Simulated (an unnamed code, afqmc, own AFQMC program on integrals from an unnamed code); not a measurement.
# ZnNH2Cl: results and run times by method

ZnNH2Cl has 5 atoms, and is taken here with a charge of +1 and with spin multiplicity 2.

Neighbour distances: Zn–Cl 2.11 Å, Zn–N 1.81 Å, N–H 1.02 Å. The geometry need not be a minimum. Single points, run with the unnamed code. Settings: unrestricted.

| Method | Basis | Energy (hartree) | Correlation energy (hartree) | Wall time | Hardware | Notes |
| --- | --- | --- | --- | --- | --- | --- |
| PBE | def2-TZVP (128 functions) | −2294.78291 | – | 7.0 s | 1 thread, AMD EPYC 7R13 (Zen 3) |  |
| r²SCAN | def2-TZVP (128 functions) | −2295.22927 | – | 14 s | 1 thread, AMD EPYC 7R13 (Zen 3) |  |
| B3LYP | def2-TZVP (128 functions) | −2295.36421 | – | 8.5 s | 1 thread, AMD EPYC 7R13 (Zen 3) |  |
| PBE0 | def2-TZVP (128 functions) | −2294.83407 | – | 7.5 s | 1 thread, AMD EPYC 7R13 (Zen 3) |  |
| ωB97M-V | def2-TZVP (128 functions) | −2295.15055 | – | 16 s | 1 thread, AMD EPYC 7R13 (Zen 3) |  |
| B2PLYP | def2-TZVP (128 functions) | −2294.81714 | – | 11 s | 1 thread, AMD EPYC 7R13 (Zen 3) | 15 frozen orbitals |
| CCSD(T) | def2-TZVPP (165 functions) | −2293.58141 | −0.86198 | 17 s | 1 × NVIDIA H100 + 1 thread, AMD EPYC 7R13 (Zen 3) | 15 frozen orbitals |
| CCSD(T) | def2-QZVPP (287 functions) | −2293.70667 | −0.92896 | 55 s | 1 × NVIDIA H100 + 1 thread, AMD EPYC 7R13 (Zen 3) | 15 frozen orbitals |

No ratio to PBE/def2-TZVP is drawn for the higher levels, because of different hardware or settings or searches for a lower state.

The geometry is the same as above. Single point, run with afqmc (an in-house AFQMC program). Settings: def2-TZVP (128 functions); unrestricted; 25 correlated electrons; integrals made beforehand. AFQMC/CISD (phaseless, with the CISD trial state; statistical error 0.54 millihartree) result: energy −2293.49724 hartree.

The AFQMC/CISD/def2-TZVP run was launched with `afqmc ham --method phaseless --trial cisd --walkers 800 --populations 20 --least-time 60 --time-step 0.005 --steps-per-block 50 --equilibration-blocks 40 --max-blocks 4000 --target-error 0.0003 --factor-cut 1e-05 --start spin_pure --seed 4849 --release-times 0.21,0.42,0.63,0.9 --release-step 0.03 --release-every 5 --taylor-order 6`.

Times are wall-clock times, each measured once on a host shared with other jobs, which makes it rough. Other jobs may have used the GPU too. The unnamed code was a development build of December 2026, and later builds may differ in speed. Unless noted, its times include a search for a lower state from other starts. Results belong to these settings; their convergence is not shown here.
